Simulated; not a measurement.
# How long does CCSD(T) take for AlBNH6?

AlBNH6 has 9 atoms, and is taken here with a charge of +1 and with spin multiplicity 1. A run at the CCSD(T)/def2-TZVPP level (188 basis functions) took 25 s, on 2 threads of an Arm Neoverse V1.

Neighbour distances include: Al–N 2.02 Å, B–N 1.48 Å, Al–H 1.56 Å, N–H 1.02 Å. Single points, run with an electronic-structure code. Settings: def2-TZVPP (188 functions). Each run used 2 threads of an Arm Neoverse V1.
- PBE-D4: 1.8 s; energy −325.17364 hartree
- r²SCAN-D4: 3.7 s; energy −325.35311 hartree
- B3LYP-D4: 2.5 s; energy −325.47849 hartree
- PBE0-D4: 2.4 s; energy −325.21506 hartree, HOMO–LUMO gap 7.51 eV
- ωB97M-V: 8.0 s; energy −325.36891 hartree
- CCSD(T) (7 frozen orbitals): 25 s; energy −324.82038 hartree, correlation energy −0.44090 hartree

On like hardware and at like settings, r²SCAN-D4 took about 2.1 times as long as PBE-D4, ωB97M-V about 4.6 times and CCSD(T) about 14 times.

The CCSD(T) run was launched with `dft run in.yaml --threads 2 --pin off --events-out ev --progress --plain --max-ram 4352MiB`.

Each time is the wall time of a single run on a shared host, where other jobs can slow it. The program was a development build of December 2026, and later builds may differ in speed. Unless noted, its times include a search for a lower state from other starts. The results hold for the settings shown, and need not be converged.
